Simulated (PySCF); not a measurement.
# The cost of calculations on GaNH2F2

The system is GaNH2F2 in a periodic box. A run at the G₀W₀@PBE0 level (6 atoms, 1×1×1 k mesh) needed 73 s in PySCF, on 2 threads of an Intel Xeon at 2.5 GHz (Skylake/Cascade Lake), building on an earlier run.

Cell: 6 atoms, edges of 12.000, 13.000 and 11.000 Å, angles of 90°. Single points, run with PySCF 2.14.0. Settings: Gaussian basis 6-31g* (all-electron); a 1×1×1 k mesh; no spin polarisation; integrals read from an earlier run. Each run used 2 threads of an Intel Xeon at 2.5 GHz (Skylake/Cascade Lake).
- RPA@PBE (12 frozen bands; time includes a second solve with a finite-size correction): 94 s; correlation energy −4.804 eV/atom
- G₀W₀@PBE0 (12 frozen bands): 73 s; gap 11.22 eV

No ratio is drawn from the two times, because of a start from an earlier run. The 11.22 eV of G₀W₀@PBE0 is a quasiparticle gap; its starting point has 6.98 eV.

The G₀W₀@PBE0 run was launched with `OMP_NUM_THREADS=2 python -u run.py > log`.

Times are wall-clock times, each measured once on a shared host, where other jobs can slow it. Gaps lie between the cell's highest filled and lowest empty level on the k mesh. Results belong to these settings; their convergence is not shown here.
